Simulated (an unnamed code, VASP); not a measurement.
# The cost of calculations on Al6P6

The system is a slab of composition Al6P6. A relaxation of the atoms at the r²SCAN level (12 atoms, 8×6×1 k mesh) needed 53 s in the unnamed code, on one NVIDIA H100 GPU and 2 threads of an AMD EPYC 7R13 (Zen 3).

Starting cell: 12 atoms, edges of 3.874, 5.478 and 23.685 Å, angles of 90°. Relaxation of the atoms, run with the unnamed code. Settings: plane waves to 500 eV with PAW (an earlier set); an 8×6×1 k mesh; no spin polarisation. r²SCAN took 53 s on one NVIDIA H100 GPU and 2 threads of an AMD EPYC 7R13 (Zen 3). Result: gap 1.63 eV.

Another structure of this composition, at the start: 12 atoms, edges of 3.868, 5.470 and 24.670 Å, angles of 90°. Relaxation of the atoms, computed with VASP 6.6.1. Settings: plane waves to 450 eV with PAW (Al, P); a 7×5×1 k mesh; no spin polarisation; PBEsol. Result: gap 1.18 eV.

Each time is the wall time of a single run on a shared host, where other jobs can slow it. Other jobs may have used the GPU too. The unnamed code was a development build of December 2026, and later builds may differ in speed. Gaps lie between the cell's highest filled and lowest empty level on the k mesh. Results belong to these settings; their convergence is not shown here.
